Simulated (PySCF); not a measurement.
# CH8NO: results and run times by method

CH8NO (SMILES CO.[NH4+]) has 11 atoms, and is taken here with a charge of +1 and with spin multiplicity 1. An NMR calculation at the PBE0/pcSseg-2 level (220 basis functions) needed 23 s in PySCF, on 1 thread of an Arm Neoverse V1. Every run below took under a minute.

Neighbour distances: C–O 1.44 Å, O–H 0.96 Å, N–H 1.02 to 1.08 Å, C–H 1.09 Å. No bond of normal length joins NH4 and CH4O, which come within 1.53 Å. NMR calculation with field gradients, computed with PySCF 2.14.0 (with in-house routines). Settings: pcSseg-2 (220 functions); density fitting. PBE0 took 23 s on 1 thread of an Arm Neoverse V1. Result: mean C shielding 128.3 ppm, mean H shielding 26.54 ppm, HOMO–LUMO gap 8.31 eV.

Another geometry was used too. Neighbour distances: C–O 1.43 Å, O–H 0.96 Å, N–H 1.02 to 1.09 Å, C–H 1.10 Å. No bond of normal length joins NH4 and CH4O, which come within 1.52 Å. TDDFT calculation with polarisability, computed with PySCF 2.14.0 (with in-house routines). Settings: def2-SVPD (127 functions); density fitting. CAM-B3LYP (6 singlets and 2 triplets) took 6.2 s on 1 thread of an AMD EPYC 9R45 (Zen 5). Result: lowest singlet excitation 7.67 eV, HOMO–LUMO gap 10.73 eV.

Each time is the wall time of a single run on a shared host, where other jobs can slow it. The results hold for the settings shown, and need not be converged.
